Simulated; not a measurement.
What PBE and CCSD(T) cost for C2H3OS

C2H3OS has 7 atoms, and is taken here with a charge of −1 and with spin multiplicity 1. A run at the CCSD(T)/def2-TZVPPD level (216 basis functions) needed 74 s, on 2 threads of an Intel Xeon Platinum 8259CL (Cascade Lake).

Neighbour distances include: C–S 1.73 Å, C–O 1.38 Å, C–C 1.35 Å, O–H 0.97 Å. Single points, computed with an electronic-structure code. Settings: def2-TZVPPD (216 functions). Each one ran with 2 threads of an Intel Xeon Platinum 8259CL (Cascade Lake).

Method     Energy (hartree)  Correlation energy (hartree)  HOMO–LUMO gap (eV)  Wall time  Notes
PBE-D4     −551.20112        –                             –                   2.8 s
r²SCAN-D4  −551.43369        –                             –                   4.6 s
B3LYP-D4   −551.57398        –                             –                   4.5 s
PBE0-D4    −551.23301        –                             4.28                3.8 s
ωB97M-V    −551.46587        –                             –                   12 s
CCSD(T)    −550.77079        −0.81553                      –                   74 s       8 frozen orbitals

At the same numerical settings on the same kind of machine, r²SCAN-D4 took about 1.6 times as long as PBE-D4, ωB97M-V about 4.1 times and CCSD(T) about 26 times.

The CCSD(T) run was launched with:
    dft run in.yaml --threads 2 --pin off --events-out ev --progress --plain --max-ram 4352MiB

Each time is the wall time of a single run on a shared host, where other jobs can slow it. The times of the program are those of a development build of December 2026. Unless noted, its times include a search for a lower state from other starts. The results hold for the settings shown, and need not be converged.
